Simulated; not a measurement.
# What PBE and CCSD(T) cost for C3H10O3Sn

C3H10O3Sn has 17 atoms, and is taken here as neutral and with spin multiplicity 1. A run at the CCSD(T)/def2-SVP level (160 basis functions) needed 93 s, on 4 threads of an Intel Xeon at 2.7 GHz, building on an earlier run.

Neighbour distances: Sn–O 2.01 Å, C–O 1.42 Å, Sn–H 1.71 Å, C–H 1.11 to 1.12 Å. Single points, run with an electronic-structure code. Settings: no search from other starts; core potential; started from an earlier run. Hardware for each run: 4 threads of an Intel Xeon at 2.7 GHz.

| Method | Basis | Energy (hartree) | Correlation energy (hartree) | HOMO–LUMO gap (eV) | Dipole (D) | Wall time | Notes |
| --- | --- | --- | --- | --- | --- | --- | --- |
| PBE-D4 | def2-TZVP (296 functions) | −560.05289 | – | 4.02 | – | 4.0 s |  |
| r²SCAN-D4 | def2-TZVP (296 functions) | −560.34631 | – | 4.58 | 0.79 | 8.5 s | also forces |
| HF | def2-TZVP (296 functions) | −557.49234 | – | 14.34 | – | 6.5 s |  |
| LC-ωPBE | def2-TZVP (296 functions) | −560.27737 | – | 11.71 | – | 7.0 s |  |
| PBE0-D4 | def2-TZVP (296 functions) | −560.06987 | – | 6.57 | – | 8.5 s |  |
| r²SCANh-D4 | def2-TZVP (296 functions) | −560.31268 | – | 5.52 | – | 11 s |  |
| MP2 | def2-TZVP (296 functions) | −559.03864 | −1.54629 | – | – | 12 s | 10 frozen orbitals |
| RPA@PBE | def2-TZVP (296 functions) | −559.79857 | −2.41102 | – | – | 17 s | 10 frozen orbitals |
| CCSD(T) | def2-SVP (160 functions) | −558.27176 | −1.20433 | – | – | 93 s | 10 frozen orbitals |

No ratio to PBE-D4/def2-TZVP is drawn for the higher levels, because of different settings or a start from an earlier run.

Another geometry was used too. Neighbour distances: Sn–O 1.98 Å, C–O 1.40 Å, Sn–H 1.69 Å, C–H 1.10 to 1.11 Å. Single points, run with an electronic-structure code. Settings: def2-TZVPP; core potential. Hardware for each run: 8 threads of an Intel Xeon at 2.5 GHz (Skylake/Cascade Lake).

| Method | Energy (hartree) | Dipole (D) | Wall time | Notes |
| --- | --- | --- | --- | --- |
| PBE-D4 | −560.05647 | 0.64 | 21 s | also forces |
| PBE-QIDH | −559.82590 | – | 49 s |  |

No cost ratio is given, since the runs differ in settings.

The CCSD(T)/def2-SVP run was launched with `dft run in.yaml --threads 4 --pin off --events-out ev --progress --plain --max-ram 4787MiB`.

Times are wall-clock times, each measured once on a host shared with other jobs, which makes it rough. The program was a development build of December 2026, and later builds may differ in speed. Unless noted, its times include a search for a lower state from other starts. Results belong to these settings; their convergence is not shown here.
